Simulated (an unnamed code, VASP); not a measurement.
How long does r²SCAN take for TaB2Si5?

The system is a crystal of composition TaB2Si5. A run at the r²SCAN level (8 atoms, 8×8×6 k mesh) finished in 48 s in the unnamed code, on 1 thread of an Intel Xeon Platinum 8488C (Sapphire Rapids).

Starting cell: 8 atoms, space group C2, edges of 4.554, 4.554 and 5.245 Å, angles of 91.4°, 91.4° and 87.9°, 13.58 Å³ per atom. Relaxation of cell and atoms, computed with VASP 6.6.1. Settings: plane waves to 500 eV with PAW (B, Si, Ta_pv); an 8×8×6 k mesh; no spin polarisation; PBE. Result: relaxed volume 13.79 Å³/atom, no gap.

Another cell: 8 atoms, space group C2, edges of 4.515, 4.515 and 5.411 Å, angles of 90.7°, 90.7° and 90.1°, 13.79 Å³ per atom. Single point with forces and stress, computed with the unnamed code. Settings: plane waves to 500 eV with PAW; an 8×8×6 k mesh; no spin polarisation. r²SCAN took 48 s on 1 thread of an Intel Xeon Platinum 8488C (Sapphire Rapids). Result: no gap, pressure −1.5 GPa, largest force 0.247 eV/Å.

The r²SCAN run was launched with:
    dft run input.yaml --threads 1 --pin off --max-ram 2560MiB --backend cpu --events-out ev --progress --plain --runs-dir out

Times are wall-clock times, each measured once on a host shared with other jobs, which makes it rough. The times of the unnamed code are those of a development build of December 2026. The results hold for the settings shown, and need not be converged.
